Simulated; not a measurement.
Timings for C2H4GeN: PBE, MP2 and more

C2H4GeN has 8 atoms, and is taken here as neutral and with spin multiplicity 2. A run at the MP2/def2-SVP level (94 basis functions) needed 4.8 s, on 1 thread of an Arm Neoverse V1. Every run below took under ten seconds.

Neighbour distances include: Ge–N 1.96 Å, Ge–C 2.04 to 2.32 Å, C–N 1.28 Å, C–C 1.52 Å. Single points, run with an electronic-structure code. Settings: def2-SVP (94 functions); unrestricted. Hardware for each run: 1 thread of an Arm Neoverse V1.

Method  Energy (hartree)  Correlation energy (hartree)  Wall time  Notes
PBE     −2209.44825       –                             4.5 s
HF      −2207.43052       –                             6.3 s
B3LYP   −2209.97155       –                             6.0 s
MP2     −2208.07048       −0.63997                      4.8 s      12 frozen orbitals

No ratio to PBE is drawn for B3LYP or MP2, because of searches for a lower state.

The MP2 run was launched with:
    dft run in.yaml --threads 1 --pin off --max-ram 3480MiB --events-out events.jsonl --progress --plain --runs-dir runs

Each time is the wall time of a single run on a host shared with other jobs, which makes it rough. The times of the program are those of a development build of December 2026. Unless noted, its times include a search for a lower state from other starts. Results belong to these settings; their convergence is not shown here.
